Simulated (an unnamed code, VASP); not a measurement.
# The cost of calculations on Ce3Ni2B2N3

The system is a crystal of composition Ce3Ni2B2N3. A run at the r²SCAN level (10 atoms, 5×5×5 k mesh) took 48 s in the unnamed code, on 1 thread of an AMD EPYC 9R45 (Zen 5).

Cell: 10 atoms, space group I4/mmm, edges of 3.550, 3.550 and 10.360 Å, angles of 80.1°, 80.1° and 90°, 12.67 Å³ per atom. Single point with forces and stress, computed with VASP 6.6.1. Settings: plane waves to 600 eV with PAW (B, Ce, N, Ni); a 5×5×5 k mesh; no spin polarisation; PBE with 1 MPI rank on an AMD EPYC 7R13 (Zen 3). Result: no gap, pressure 3.5 GPa, largest force 2.374 eV/Å.

The forces show that the atoms are well away from equilibrium. A busy host probably lengthened the run of PBE.

Another cell: 10 atoms, space group I4/mmm, edges of 3.615, 3.615 and 10.551 Å, angles of 80.1°, 80.1° and 90°, 13.38 Å³ per atom. Single point with forces, stress and fields on a grid, computed with the unnamed code. Settings: plane waves to 500 eV with PAW; a 5×5×5 k mesh; no spin polarisation. r²SCAN took 48 s on 1 thread of an AMD EPYC 9R45 (Zen 5). Result: no gap, pressure −7.9 GPa, largest force 2.055 eV/Å.

The forces show that the atoms are well away from equilibrium.

The r²SCAN run was launched with `dft run input.yaml --threads 1 --pin off --max-ram 2560MiB --backend cpu --events-out ev --progress --plain --runs-dir out`.

Times are wall-clock times, each measured once on a shared host, where other jobs can slow it. The times of the unnamed code are those of a development build of December 2026. The results hold for the settings shown, and need not be converged.
